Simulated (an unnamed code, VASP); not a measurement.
# What PBE and G₀W₀@HSE06 cost for MnO

The system is a crystal of composition MnO. A run at the G₀W₀@HSE06 level (4 atoms, 3×3×2 k mesh) took 5.4 min in VASP, with 4 MPI ranks on an AMD EPYC 9R45 (Zen 5).

Cell: 4 atoms, space group P6_3mc, edges of 3.372, 3.372 and 5.386 Å, angles of 90°, 90° and 120°, 13.26 Å³ per atom. Single points, run with VASP 6.6.1.

| Method | Basis | k mesh | Gap (eV) | Pressure (GPa) | Largest force (eV/Å) | Net moment (μB) | Wall time | Hardware | Notes |
| --- | --- | --- | --- | --- | --- | --- | --- | --- | --- |
| PBE | PAW (Mn_pv, O), 520 eV | 9×9×5 | none | −28.7 | 0.334 | – | 22 s | 1 MPI rank, Intel Xeon 6975P-C (Granite Rapids) | no spin polarisation; also forces and stress |
| r²SCAN | PAW (Mn_pv, O), 520 eV | 9×9×5 | none | −31.1 | 0.496 | – | 89 s | 1 MPI rank, Intel Xeon 6975P-C (Granite Rapids) | no spin polarisation; also forces and stress |
| HSE06 | PAW (Mn_pv, O), 450 eV | 5×5×3 | 0.60 | – | 0.802 | 10.00 | 42 min | 1 MPI rank, Intel Xeon 6975P-C (Granite Rapids) | PRECFOCK = Fast; spin-polarised; also forces, stress and populations |
| G₀W₀@HSE06 | PAW (Mn_GW, O_GW), 500 eV | 3×3×2 | 2.25 | – | – | – | 5.4 min | 4 MPI ranks, AMD EPYC 9R45 (Zen 5) | 152 bands; screening to 130 eV; PRECFOCK = Fast; spin-polarised; also populations |

At the same numerical settings on the same kind of machine, r²SCAN took about 4.1 times as long as PBE. No ratio to PBE is drawn for HSE06 or G₀W₀@HSE06, since the runs differ in hardware or settings. The 2.25 eV of G₀W₀@HSE06 is a quasiparticle gap; its starting point has 1.78 eV. The times of r²SCAN and HSE06 include a first step with PBE, which took 21 s and 16 s. Of the 5.4 min for G₀W₀@HSE06, the GW step itself took 23 s.

The cell is the same as above. Single points with forces and stress, computed with the unnamed code.

| Method | Basis | k mesh | Gap (eV) | Pressure (GPa) | Largest force (eV/Å) | Net moment (μB) | Hardware | Notes |
| --- | --- | --- | --- | --- | --- | --- | --- | --- |
| PBE+U | PAW, 420 eV | 12×12×8 | none | −20.0 | 1.395 | – | 1 thread, AMD EPYC 7B13 (Zen 3) | U = 4 eV on Mn; no spin polarisation |
| r²SCAN | PAW, 500 eV | 12×12×8 | none | −31.7 | 0.548 | – | 1 thread, AMD EPYC 7B13 (Zen 3) | no spin polarisation; also fields on a grid |
| HSE06 | PAW, 420 eV | 6×6×4 | 0.56 | 5.0 | 0.778 | 10.00 | 1 × NVIDIA H100 + 2 threads, AMD EPYC 7R13 (Zen 3) | spin-polarised; also bands on a path and fields on a grid |

No ratio to PBE+U is drawn for r²SCAN or HSE06, since the runs differ in hardware or settings. The forces show that the atoms are well away from equilibrium.

The starting cell is the same as above. Relaxations of cell and atoms, computed with VASP 6.6.1. Further output: populations. Settings: spin-polarised.

| Method | Basis | k mesh | Relaxed volume (Å³/atom) | Gap (eV) | Net moment (μB) | Wall time | Hardware | Notes |
| --- | --- | --- | --- | --- | --- | --- | --- | --- |
| LDA | PAW (Mn_pv, O), 600 eV | 8×8×5 | 12.23 | none | 9.16 | 12 min | 1 MPI rank, Intel Xeon |  |
| r²SCAN+U | PAW (Mn_pv, O), 660 eV | 9×9×5 | 14.06 | 0.33 | 10.00 | 80 min | 1 MPI rank, Intel Xeon (Emerald Rapids) | U = 6 eV on Mn |

No cost ratio is given, since the runs differ in hardware and settings. The time of r²SCAN+U includes a first relaxation with PBE, which took 13 min.

Each step of the G₀W₀@HSE06 run was launched with `mpirun -np 4 vasp_std > vasp.out`.

Times are wall-clock times, each measured once on a shared host, where other jobs can slow it. The unnamed code was a development build of December 2026. Gaps are read on the k mesh, which can miss the band edges. The 3×3×2 mesh is coarse, and a denser one would cost more. Some runs may not have reached the lowest state. Results belong to these settings; their convergence is not shown here.
